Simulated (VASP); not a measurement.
# How long does HSE06 take for In7GaAs8?

The system is a periodic cell of composition In7GaAs8. A run at the HSE06 level (64 atoms, 1×1×1 k mesh) took 26 min in VASP, on one NVIDIA H100 GPU and 1 MPI rank on an AMD EPYC 7R13 (Zen 3).

Cell: 64 atoms, edges of 12.067 Å, angles of 90°, 27.45 Å³ per atom. Single points with forces and stress, computed with VASP 6.6.1. Settings: plane waves to 520 eV with PAW (As, Ga_d, In_d); no spin polarisation. Each run used one NVIDIA H100 GPU and 1 MPI rank on an AMD EPYC 7R13 (Zen 3).

| Method | k mesh | Gap (eV) | Pressure (GPa) | Largest force (eV/Å) | Wall time | Notes |
| --- | --- | --- | --- | --- | --- | --- |
| PBEsol | 1×1×1 shifted | 1.00 | 0.1 | 0.057 | 5.7 min | symmetry off |
| HSE06 | 1×1×1 | – | 0.6 | 0.078 | 26 min | PRECFOCK = Fast |

No ratio is drawn from the two times, since the runs differ in settings. The time of HSE06 includes a first step with PBE, which took 2.8 min.

Each step of the HSE06 run was launched with `mpirun -np 1 vasp_gam > vasp.out`.

Each time is the wall time of a single run on a shared host, where other jobs can slow it. Other jobs may have used the GPU too. Gaps are read on the k mesh, which can miss the band edges. The results hold for the settings shown, and need not be converged.
